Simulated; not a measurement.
# SiH3SO2F at 11 levels of theory: results, times and hardware

SiH3SO2F (SMILES O[Si](O)(F)S) has 8 atoms, and is taken here as neutral and with spin multiplicity 1. A run at the CCSD(T)/def2-TZVPP level (219 basis functions) finished in 80 s, on 4 threads of an Arm Neoverse V2. Every run below took under five minutes.

Neighbour distances include: Si–S 2.11 Å, Si–F 1.59 Å, Si–O 1.62 to 1.63 Å, S–H 1.34 Å. Single points, run with an electronic-structure code. Hardware for each run: 4 threads of an Arm Neoverse V2.

| Method | Basis | Energy (hartree) | Correlation energy (hartree) | HOMO–LUMO gap (eV) | Dipole (D) | Wall time | Notes |
| --- | --- | --- | --- | --- | --- | --- | --- |
| LDA | def2-TZVPP (219 functions) | −935.89931 | – | 5.87 | – | 0.85 s |  |
| revPBE-D4 | def2-TZVPP (219 functions) | −939.92697 | – | 5.94 | – | 1.2 s |  |
| B97M-V | def2-TZVPP (219 functions) | −939.87953 | – | 6.52 | – | 5.5 s |  |
| r²SCAN-D4 | def2-TZVPP (219 functions) | −939.97540 | – | 6.65 | 1.20 | 3.5 s | also forces |
| HSE06-D4 | def2-TZVPP (219 functions) | −939.60114 | – | 7.33 | – | 2.2 s |  |
| LC-ωPBE | def2-TZVPP (219 functions) | −939.79140 | – | 13.11 | – | 1.8 s |  |
| PBE0-D4 | def2-TZVPP (219 functions) | −939.62585 | – | 8.11 | – | 2.0 s |  |
| PBE-QIDH | def2-TZVPP (219 functions) | −939.42593 | – | – | – | 3.6 s | 13 frozen orbitals |
| MP2 | def2-QZVPP (401 functions) | −938.88357 | −1.10886 | – | – | 12 s | 13 frozen orbitals |
| RPA@PBE | def2-TZVPP (219 functions) | −939.25397 | −1.57678 | – | – | 3.3 s | 13 frozen orbitals |
| CCSD(T) | def2-TZVPP (219 functions) | −938.82157 | −1.08003 | – | – | 80 s | 13 frozen orbitals |

At the same numerical settings on the same kind of machine, PBE-QIDH/def2-TZVPP took about 2.9 times as long as revPBE-D4/def2-TZVPP, RPA@PBE/def2-TZVPP about 2.6 times and CCSD(T)/def2-TZVPP about 64 times. No ratio to revPBE-D4/def2-TZVPP is drawn for r²SCAN-D4/def2-TZVPP or MP2/def2-QZVPP, since the runs differ in settings.

The CCSD(T)/def2-TZVPP run was launched with `dft run in.yaml --threads 4 --pin off --events-out ev --progress --plain --max-ram 10444MiB`.

Times are wall-clock times, each measured once on a shared host, where other jobs can slow it. The program was a development build of December 2026, and later builds may differ in speed. Unless noted, its times include a search for a lower state from other starts. The results hold for the settings shown, and need not be converged.
